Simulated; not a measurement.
# PS3 at 6 levels of theory: results, times and hardware

PS3 has 4 atoms, and is taken here as neutral and with spin multiplicity 2. A run at the CCSD(T)/def2-TZVPP level (168 basis functions) needed 59 s, on 4 threads of an Arm Neoverse V1, building on an earlier run.

Neighbour distances: S–S 2.08 Å, P–S 2.14 Å. Single points, run with an electronic-structure code. Settings: unrestricted; no search from other starts; started from an earlier run. Hardware for each run: 4 threads of an Arm Neoverse V1.

| Method | Basis | Energy (hartree) | Correlation energy (hartree) | Dipole (D) | Wall time | Notes |
| --- | --- | --- | --- | --- | --- | --- |
| PBE-D4 | def2-TZVP (148 functions) | −1535.32627 | – | 0.39 | 2.3 s | also forces |
| r²SCAN-D4 | def2-TZVP (148 functions) | −1535.86654 | – | – | 5.5 s |  |
| BHLYP-D4 | def2-TZVP (148 functions) | −1535.96304 | – | – | 3.2 s |  |
| PBE0-D4 | def2-TZVP (148 functions) | −1535.43615 | – | – | 3.2 s |  |
| B2PLYP | def2-TZVP (148 functions) | −1535.46209 | – | – | 5.5 s | 20 frozen orbitals |
| CCSD(T) | def2-TZVPP (168 functions) | −1534.08387 | −0.72062 | – | 59 s | 20 frozen orbitals |

No ratio to PBE-D4/def2-TZVP is drawn for the higher levels, since the runs differ in settings.

The CCSD(T)/def2-TZVPP run was launched with `dft run in.yaml --threads 4 --pin off --events-out ev --progress --plain --max-ram 3916MiB`.

Times are wall-clock times, each measured once on a shared host, where other jobs can slow it. The program was a development build of December 2026, and later builds may differ in speed. The results hold for the settings shown, and need not be converged.
